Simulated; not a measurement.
InSi2H3OF2 at 3 levels of theory: results, times and hardware

InSi2H3OF2 has 9 atoms, and is taken here as neutral and with spin multiplicity 1. A run at the CCSD(T)/def2-SVP level (119 basis functions) took 15 s, on 2 threads of an Intel Xeon Platinum 8375C (Ice Lake). Every run below took under a minute.

Neighbour distances: In–Si 2.87 Å, Si–F 1.61 to 1.65 Å, Si–O 1.61 to 1.74 Å, Si–H 1.47 to 1.51 Å. Single points, computed with an electronic-structure code. Settings: core potential. Each one ran with 2 threads of an Intel Xeon Platinum 8375C (Ice Lake).

Method   Basis                       Energy (hartree)  Correlation energy (hartree)  HOMO–LUMO gap (eV)  Dipole (D)  Wall time  Notes
PBE0     def2-SVPD (173 functions)   −1045.15582       –                             3.47                2.02        6.6 s      also forces
MP2      def2-TZVPP (269 functions)  −1044.19378       −1.23477                      –                   –           9.0 s      17 frozen orbitals
CCSD(T)  def2-SVP (119 functions)    −1043.24550       −0.86475                      –                   –           15 s       17 frozen orbitals

No ratio to PBE0/def2-SVPD is drawn for MP2/def2-TZVPP or CCSD(T)/def2-SVP, since the runs differ in settings.

The CCSD(T)/def2-SVP run was launched with:
    dft run input.yaml --threads 2 --pin off --max-ram 4350MiB --events-out events.jsonl --progress --plain --runs-dir runs

Each time is the wall time of a single run on a shared host, where other jobs can slow it. The times of the program are those of a development build of December 2026. Unless noted, its times include a search for a lower state from other starts. The results hold for the settings shown, and need not be converged.
